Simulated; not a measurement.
# The cost of calculations on C3H3FN2Se

C3H3FN2Se (SMILES FCc1cn[se]n1) has 10 atoms, and is taken here as neutral and with spin multiplicity 1. A run at the CCSD(T)/def2-SVP level (131 basis functions) finished in 32 s, on 4 threads of an Arm Neoverse V1. Every run below took under a minute.

Neighbour distances include: N–Se 1.82 Å, C–F 1.38 Å, C–N 1.31 Å, C–C 1.45 to 1.51 Å. Single points, computed with an electronic-structure code. Each one ran with 4 threads of an Arm Neoverse V1.

| Method | Basis | Energy (hartree) | Correlation energy (hartree) | Wall time | Notes |
| --- | --- | --- | --- | --- | --- |
| MP2 | def2-TZVPP (276 functions) | −2725.00936 | −1.39961 | 13 s | 15 frozen orbitals |
| CCSD(T) | def2-SVP (131 functions) | −2724.12400 | −1.20350 | 32 s | 15 frozen orbitals |

No ratio is drawn from the two times, since the runs differ in settings.

Another geometry was used too. Neighbour distances include: N–Se 1.76 Å, C–F 1.37 Å, C–N 1.31 Å, C–C 1.42 to 1.49 Å. Single point, computed with an electronic-structure code. Settings: def2-SVP (131 functions); no search from other starts. r²SCAN-D4 took 2.6 s on 4 threads of an Arm Neoverse V1. Result: energy −2726.27502 hartree.

The CCSD(T)/def2-SVP run was launched with `dft run input.yaml --threads 4 --pin off --max-ram 7830MiB --events-out events.jsonl --progress --plain --runs-dir runs`.

Times are wall-clock times, each measured once on a host shared with other jobs, which makes it rough. The times of the program are those of a development build of December 2026. Unless noted, its times include a search for a lower state from other starts. Results belong to these settings; their convergence is not shown here.
